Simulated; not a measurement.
# How long does HSE06 take for Ga16Sb15?

The system is a supercell of composition Ga16Sb15. A run at the HSE06 level (31 atoms, 1×1×1 shifted k mesh) needed 47 s, on one NVIDIA H100 GPU and 2 threads of an AMD EPYC 7R13 (Zen 3).

Cell: 31 atoms, edges of 10.622 Å, angles of 109.5°, 29.76 Å³ per atom. Single points with forces, run with an electronic-structure code. Settings: a 1×1×1 shifted k mesh; spin-polarised; total moment held. Each run used one NVIDIA H100 GPU and 2 threads of an AMD EPYC 7R13 (Zen 3).
- LDA (plane waves to 420 eV with PAW (an earlier set)): 2.9 s; gap 0.09 eV, largest force 0.245 eV/Å, net moment 1.00 μB
- PBEsol (plane waves to 420 eV with PAW (an earlier set)): 2.3 s; gap 0.13 eV, largest force 0.131 eV/Å, net moment 1.00 μB
- r²SCAN (plane waves to 500 eV with PAW (an earlier set)): 6.1 s; gap 0.35 eV, largest force 0.179 eV/Å, net moment 1.00 μB
- HSE06 (plane waves to 420 eV with PAW (an earlier set)): 47 s; largest force 0.182 eV/Å

No ratio to LDA is drawn for r²SCAN or HSE06, because of different settings or searches for a lower state. At one k point in this cell, the results of HSE06 may be off.

Times are wall-clock times, each measured once on a host shared with other jobs, which makes it rough. Other jobs may have used the GPU too. The times of the program are those of a development build of December 2026. With spin, its times can include a search for a lower state. Gaps lie between the cell's highest filled and lowest empty level on the k mesh. The 1×1×1 mesh is coarse, and a denser one would cost more. Results belong to these settings; their convergence is not shown here.
